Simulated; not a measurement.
What PBEsol and r²SCAN cost for InF3

The system is a periodic cell of composition InF3. A relaxation of cell and atoms at the r²SCAN+rVV10 level (8 atoms, 6×6×6 k mesh) took 4.2 min, on 4 threads of an Intel Xeon at 2.5 GHz (Skylake/Cascade Lake). Every run below took under five minutes.

Starting cell: 8 atoms, edges of 5.496, 5.987 and 4.138 Å, angles of 62.6°, 75.5° and 65°, 13.66 Å³ per atom. Relaxation of cell and atoms, run with an electronic-structure code. Settings: plane waves to 500 eV with PAW; a 6×6×6 k mesh; no spin polarisation. r²SCAN+rVV10 took 4.2 min on 4 threads of an Intel Xeon at 2.5 GHz (Skylake/Cascade Lake). Result: relaxed volume 13.12 Å³/atom, gap 4.62 eV.

Starting cell: 8 atoms, space group P-1, edges of 4.987, 5.052 and 5.067 Å, angles of 69.7°, 79.7° and 75°, 14.39 Å³ per atom. Relaxation of cell and atoms, run with an electronic-structure code. Further output: fields on a grid. Settings: plane waves to 420 eV with PAW; a 4×4×4 k mesh; no spin polarisation. PBEsol took 3.0 min on 4 threads of an Intel Xeon at 2.5 GHz (Skylake/Cascade Lake). Result: relaxed volume 13.66 Å³/atom, gap 3.70 eV.

The r²SCAN+rVV10 run was launched with:
    dft run input.yaml --threads 4 --pin off --max-ram 4608MiB --backend cpu --events-out ev --progress --plain --runs-dir out

Each time is the wall time of a single run on a host shared with other jobs, which makes it rough. The program was a development build of December 2026, and later builds may differ in speed. Gaps are read on the k mesh, which can miss the band edges. The results hold for the settings shown, and need not be converged.
